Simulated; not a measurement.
# Timings for CNSeSn: HF and r²SCAN

CNSeSn (SMILES [Se][Sn]1[C][N]1) has 4 atoms, and is taken here as neutral and with spin multiplicity 2. A run at the r²SCAN-D4/def2-SVP level (86 basis functions) finished in 9.9 s, on 1 thread of an Intel Xeon at 2.5 GHz (Skylake/Cascade Lake).

Neighbour distances: Sn–Se 2.49 Å, Sn–N 2.31 Å, Sn–C 2.58 Å, C–N 1.18 Å. Single points, computed with an electronic-structure code. Settings: unrestricted. Each one ran with 1 thread of an Intel Xeon at 2.5 GHz (Skylake/Cascade Lake).
- r²SCAN-D4 (def2-SVP, 86 functions; no search from other starts; core potential): 9.9 s; energy −2708.34170 hartree
- HF (STO-3G, 55 functions): 21 s; energy −8427.95749 hartree

No ratio is drawn from the two times, since the runs differ in settings.

The r²SCAN-D4/def2-SVP run was launched with `dft run input.yaml --threads 1 --pin off --max-ram 2610MiB --events-out events.jsonl --progress --plain --runs-dir runs`.

Each time is the wall time of a single run on a shared host, where other jobs can slow it. The times of the program are those of a development build of December 2026. Unless noted, its times include a search for a lower state from other starts. Results belong to these settings; their convergence is not shown here.
